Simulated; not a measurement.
# Timings for InH3O2BrCl: HF and PBE0

InH3O2BrCl has 8 atoms, and is taken here as neutral and with spin multiplicity 1. A geometry optimisation at the PBE0/def2-SVP level (119 basis functions) finished in 25 s, on 4 threads of an Arm Neoverse V2. Every run below took under a minute.

Neighbour distances at the start: In–Br 2.59 Å, In–Cl 2.34 Å, In–O 1.98 Å, O–H 0.97 to 0.99 Å. No bond of normal length joins InHOBrCl and H2O, which come within 2.75 Å. Geometry optimisation, computed with an electronic-structure code. Settings: def2-SVP (119 functions); core potential. PBE0 took 25 s on 4 threads of an Arm Neoverse V2. Result: energy −3375.69666 hartree, dipole 3.50 D.

Neighbour distances at the start: In–Br 2.59 Å, In–Cl 2.34 Å, In–O 1.96 Å, O–H 0.95 to 0.97 Å. No bond of normal length joins InHOBrCl and H2O, which come within 2.76 Å. Geometry optimisation, computed with an electronic-structure code. Settings: def2-SVP (119 functions); core potential. HF took 16 s on 2 threads of an AMD EPYC 9R45 (Zen 5). Result: energy −3372.16955 hartree, dipole 4.64 D.

The PBE0 run was launched with `dft run input.yaml --threads 4 --pin off --max-ram 5120MiB --backend cpu --events-out ev --progress --plain --runs-dir out`.

Times are wall-clock times, each measured once on a shared host, where other jobs can slow it. The program was a development build of December 2026, and later builds may differ in speed. Unless noted, its times include a search for a lower state from other starts. The results hold for the settings shown, and need not be converged.
